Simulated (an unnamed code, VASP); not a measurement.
# The cost of calculations on K7ScTa8O24

The system is a supercell of composition K7ScTa8O24 with a charge of +2 per cell. A run at the HSE06 level (40 atoms, 1×1×1 shifted k mesh) finished in 74 s in the unnamed code, on 7 threads of an Arm Neoverse V2.

Cell: 40 atoms, edges of 7.971 Å, angles of 90°, 12.66 Å³ per atom. Single point with forces, populations and analysis of states, run with the unnamed code. Settings: plane waves to 420 eV with PAW; a 1×1×1 shifted k mesh; no spin polarisation; symmetry off. HSE06 took 74 s on 7 threads of an Arm Neoverse V2. Result: gap 4.23 eV, largest force 0.213 eV/Å.

The cell is the same as above. Single point with forces, stress and fields on a grid, run with VASP 6.6.1. Settings: plane waves to 520 eV with PAW (K_sv, O, Sc_sv, Ta_pv); a 1×1×1 shifted k mesh; no spin polarisation; symmetry off; PBEsol with 1 MPI rank on an Intel Xeon (Emerald Rapids). Result: largest force 0.211 eV/Å.

The HSE06 run was launched with `dft run in.yaml --threads 7 --pin off --max-ram 13300MiB --runs-dir r --events-out ev --progress --plain`.

Times are wall-clock times, each measured once on a host shared with other jobs, which makes it rough. The times of the unnamed code are those of a development build of December 2026. Gaps lie between the cell's highest filled and lowest empty level on the k mesh. The 1×1×1 mesh is coarse, and a denser one would cost more. The results hold for the settings shown, and need not be converged.
